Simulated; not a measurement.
# Timings for CH6Si2Te: HF and r²SCAN

CH6Si2Te (SMILES C[Si]#[Te][SiH3]) has 10 atoms, and is taken here as neutral and with spin multiplicity 1. A run at the r²SCAN-D4/def2-SVP level (106 basis functions) finished in 2.0 s, on 2 threads of an Intel Xeon at 2.7 GHz. Every run below took under ten seconds.

Neighbour distances: Si–Te 2.47 to 2.54 Å, Si–C 1.93 Å, Si–H 1.45 to 1.46 Å, C–H 1.09 Å. Single points, computed with an electronic-structure code. Each run used 2 threads of an Intel Xeon at 2.7 GHz.

| Method | Basis | Energy (hartree) | Wall time | Notes |
| --- | --- | --- | --- | --- |
| r²SCAN-D4 | def2-SVP (106 functions) | −888.52644 | 2.0 s | no search from other starts; core potential |
| HF | STO-3G (56 functions) | −7159.26941 | 0.80 s |  |

No cost ratio is given, since the runs differ in settings.

The r²SCAN-D4/def2-SVP run was launched with `dft run input.yaml --threads 2 --pin off --max-ram 4350MiB --events-out events.jsonl --progress --plain --runs-dir runs`.

Each time is the wall time of a single run on a shared host, where other jobs can slow it. The program was a development build of December 2026, and later builds may differ in speed. Unless noted, its times include a search for a lower state from other starts. Results belong to these settings; their convergence is not shown here.
